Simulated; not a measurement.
# Timings for Li8Sn: PBE, CCSD(T) and more

Li8Sn has 9 atoms, and is taken here as neutral and with spin multiplicity 1. A run at the CCSD(T)/def2-TZVPP level (202 basis functions) finished in 2.6 min, on 4 threads of an Arm Neoverse V1, building on an earlier run.

Neighbour distances: Li–Sn 2.57 to 2.86 Å, Li–Li 2.68 to 3.16 Å. Single points, computed with an electronic-structure code. Settings: no search from other starts; core potential; started from an earlier run. Hardware for each run: 4 threads of an Arm Neoverse V1.

| Method | Basis | Energy (hartree) | Correlation energy (hartree) | HOMO–LUMO gap (eV) | Dipole (D) | Wall time | Notes |
| --- | --- | --- | --- | --- | --- | --- | --- |
| PBE-D4 | def2-TZVP (162 functions) | −274.35703 | – | 0.50 | 3.32 | 2.5 s | also forces |
| r²SCAN-D4 | def2-TZVP (162 functions) | −274.57311 | – | 0.66 | – | 4.4 s |  |
| CAM-B3LYP-D4 | def2-TZVP (162 functions) | −274.38746 | – | 2.74 | – | 3.5 s |  |
| HSE06-D4 | def2-TZVP (162 functions) | −274.38835 | – | 0.77 | – | 2.7 s |  |
| PBE0-D4 | def2-TZVP (162 functions) | −274.39699 | – | 1.40 | – | 3.0 s |  |
| CCSD(T) | def2-TZVPP (202 functions) | −273.76007 | −0.76732 | – | – | 2.6 min | 4 frozen orbitals |

No ratio to PBE-D4/def2-TZVP is drawn for the higher levels, since the runs differ in settings.

The CCSD(T)/def2-TZVPP run was launched with `dft run in.yaml --threads 4 --pin off --events-out ev --progress --plain --max-ram 3916MiB`.

Each time is the wall time of a single run on a shared host, where other jobs can slow it. The times of the program are those of a development build of December 2026. Results belong to these settings; their convergence is not shown here.
